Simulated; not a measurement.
# How long does PBE0 take for AlSi2H9O?

AlSi2H9O has 13 atoms, and is taken here as neutral and with spin multiplicity 1. A geometry optimisation at the PBE0/def2-mTZVP level (117 basis functions) finished in 25 s, on 4 threads of an Arm Neoverse V1.

Neighbour distances at the start include: Si–Si 2.26 Å, Al–O 1.71 Å, Si–H 1.48 to 1.50 Å, Al–H 1.59 Å. No bond of normal length joins Si2H6 and AlH3O, which come within 1.83 Å. Geometry optimisation, computed with an electronic-structure code. Settings: def2-mTZVP (117 functions). PBE0 took 25 s on 4 threads of an Arm Neoverse V1. Result: energy −901.64592 hartree, dipole 1.95 D.

Neighbour distances at the start include: Si–Si 2.35 Å, Al–O 1.73 Å, Si–H 1.47 to 1.52 Å, Al–H 1.58 to 1.59 Å. No bond of normal length joins Si2H6 and AlH3O, which come within 1.87 Å. Geometry optimisation, run with an electronic-structure code. Settings: def2-SVP (113 functions). r²SCAN-D4 took 36 s on 4 threads of an Arm Neoverse V1. Result: energy −901.62740 hartree, dipole 1.64 D.

The PBE0/def2-mTZVP run was launched with `dft run input.yaml --threads 4 --pin off --max-ram 5120MiB --backend cpu --events-out ev --progress --plain --runs-dir out`.

Each time is the wall time of a single run on a host shared with other jobs, which makes it rough. The program was a development build of December 2026, and later builds may differ in speed. Unless noted, its times include a search for a lower state from other starts. Results belong to these settings; their convergence is not shown here.
